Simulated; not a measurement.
How long does r²SCAN take for SnAsPH5?

SnAsPH5 (SMILES P[AsH2][SnH]) has 8 atoms, and is taken here as neutral and with spin multiplicity 2. A run at the r²SCAN-D4/def2-SVP level (101 basis functions) needed 3.6 s, on 2 threads of an Arm Neoverse V2. Every run below took under ten seconds.

Neighbour distances include: Sn–As 2.64 Å, As–P 2.27 Å, Sn–H 1.79 Å, As–H 1.48 to 1.49 Å. Single points, computed with an electronic-structure code. Settings: unrestricted. Each one ran with 2 threads of an Arm Neoverse V2.

Method     Basis                     Energy (hartree)  Wall time  Notes
r²SCAN-D4  def2-SVP (101 functions)  −2794.15641       3.6 s      no search from other starts; core potential
HF         STO-3G (59 functions)     −8512.33457       0.86 s

No ratio is drawn from the two times, since the runs differ in settings.

The r²SCAN-D4/def2-SVP run was launched with:
    dft run input.yaml --threads 2 --pin off --max-ram 4350MiB --events-out events.jsonl --progress --plain --runs-dir runs

Each time is the wall time of a single run on a shared host, where other jobs can slow it. The program was a development build of December 2026, and later builds may differ in speed. Unless noted, its times include a search for a lower state from other starts. The results hold for the settings shown, and need not be converged.
